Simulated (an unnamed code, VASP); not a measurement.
# How long does HSE06 take for Ga16As11P5?

The system is a periodic cell of composition Ga16As11P5. A run at the HSE06 level (96 atoms, 1×1×1 k mesh) needed 1.8 min in the unnamed code, on one NVIDIA GB300 GPU and 8 threads of an Arm Neoverse V2.

Cell: 96 atoms, space group P1, edges of 11.794, 13.659 and 12.994 Å, angles of 90°, 21.80 Å³ per atom. Single point with forces, populations and analysis of states, computed with the unnamed code. Settings: plane waves to 420 eV with PAW; a 1×1×1 k mesh; no spin polarisation. HSE06 took 1.8 min on one NVIDIA GB300 GPU and 8 threads of an Arm Neoverse V2. Result: gap 1.67 eV, largest force 0.090 eV/Å.

The cell is the same as above. Single point with forces, stress and fields on a grid, computed with VASP 6.6.1. Settings: plane waves to 500 eV with PAW (As, Ga_d, P); a 1×1×1 shifted k mesh; no spin polarisation; symmetry off; PBEsol with 4 MPI ranks on an Intel Xeon Platinum 8488C (Sapphire Rapids). Result: gap 1.33 eV, pressure 0.1 GPa, largest force 0.034 eV/Å.

The HSE06 run was launched with `dft run in.yaml --threads 8 --pin off --max-ram 118750MiB --runs-dir r --events-out ev --progress --plain --backend cuda --devices 0,`.

Times are wall-clock times, each measured once on a shared host, where other jobs can slow it. Other jobs may have used the GPU too. The unnamed code was a development build of December 2026, and later builds may differ in speed. Gaps are read on the k mesh, which can miss the band edges. Results belong to these settings; their convergence is not shown here.
